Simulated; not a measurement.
# What PBE and PBE0 cost for Ga12As12H32

Ga12As12H32 has 56 atoms, and is taken here as neutral and with spin multiplicity 3, which need not be its ground state. A run at the PBE0-D4/def2-SVP level (928 basis functions) took 41 s, on one NVIDIA H100 GPU and 11 threads of an AMD EPYC 7R13 (Zen 3). Every run below took under a minute.

Neighbour distances: Ga–As 2.43 to 2.55 Å, As–H 1.53 Å, Ga–H 1.57 to 1.59 Å. Single points, run with an electronic-structure code. Settings: def2-SVP (928 functions); unrestricted; no search from other starts; density fitting. Each run used one NVIDIA H100 GPU and 11 threads of an AMD EPYC 7R13 (Zen 3).

| Method | Energy (hartree) | Wall time | Notes |
| --- | --- | --- | --- |
| PBE-D4 | −49934.77960 | 15 s | started from an earlier run |
| PBE0-D4 | −49936.07577 | 41 s |  |

No ratio is drawn from the two times, since the runs differ in settings.

The PBE0-D4 run was launched with `dft run in.yaml --threads 11 --pin off --events-out ev --progress --plain --max-ram 110592MiB --backend cuda --devices 0, --max-vram 75GiB`.

Each time is the wall time of a single run on a shared host, where other jobs can slow it. The times of the program are those of a development build of December 2026. The results hold for the settings shown, and need not be converged.
